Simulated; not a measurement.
# What PBE and r²SCANh cost for WH7SF

WH7SF has 10 atoms, and is taken here as neutral and with spin multiplicity 1. A geometry optimisation at the r²SCANh-D4/def2-SVP level (99 basis functions) finished in 44 s, on 4 threads of an Arm Neoverse V1.

Neighbour distances at the start include: W–S 2.38 Å, W–F 1.88 Å, W–H 1.66 to 1.69 Å, S–H 1.36 Å. No bond of normal length joins WH5SF and H2, which come within 2.47 Å. Geometry optimisation, computed with an electronic-structure code. Settings: def2-SVP (99 functions); core potential. r²SCANh-D4 took 44 s on 4 threads of an Arm Neoverse V1. Result: energy −569.03932 hartree, dipole 1.57 D.

Neighbour distances at the start include: W–S 2.40 Å, W–F 1.84 Å, W–H 1.69 to 1.70 Å, S–H 1.37 Å. No bond of normal length joins WH5SF and H2, which come within 2.38 Å. Geometry optimisation, run with an electronic-structure code. Settings: def2-SVP (99 functions); core potential. PBE-D4 took 15 s on 2 threads of an AMD EPYC 9R45 (Zen 5). Result: energy −568.89739 hartree, dipole 1.45 D.

The r²SCANh-D4 run was launched with `dft run input.yaml --threads 4 --pin off --max-ram 5120MiB --backend cpu --events-out ev --progress --plain --runs-dir out`.

Each time is the wall time of a single run on a shared host, where other jobs can slow it. The times of the program are those of a development build of December 2026. Unless noted, its times include a search for a lower state from other starts. The results hold for the settings shown, and need not be converged.
